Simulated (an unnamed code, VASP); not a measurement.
# AuGeAs at 2 levels of theory: results, times and hardware

The system is a crystal of composition AuGeAs. A relaxation of cell and atoms at the r²SCAN+rVV10 level (6 atoms, 8×8×8 k mesh) took 4.2 min in the unnamed code, on 2 threads of an Arm Neoverse V1.

Starting cell: 6 atoms, space group R-3m, edges of 10.789 Å, angles of 19.1°, 19.60 Å³ per atom. Relaxation of cell and atoms, computed with the unnamed code. Settings: plane waves to 500 eV with PAW; an 8×8×8 k mesh; no spin polarisation. r²SCAN+rVV10 took 4.2 min on 2 threads of an Arm Neoverse V1. Result: relaxed volume 20.26 Å³/atom, no gap.

The cell is the same as at the start above. Single point with forces, stress and fields on a grid, run with VASP 6.6.1. Settings: plane waves to 500 eV with PAW (As, Au, Ge_d); a 6×6×6 k mesh; no spin polarisation; PBEsol. Result: no gap, pressure 0.0 GPa, largest force 0.048 eV/Å.

The r²SCAN+rVV10 run was launched with `dft run input.yaml --threads 2 --pin off --max-ram 2211MiB --backend cpu --events-out ev --progress --plain --runs-dir out`.

Each time is the wall time of a single run on a host shared with other jobs, which makes it rough. The times of the unnamed code are those of a development build of December 2026. Results belong to these settings; their convergence is not shown here.
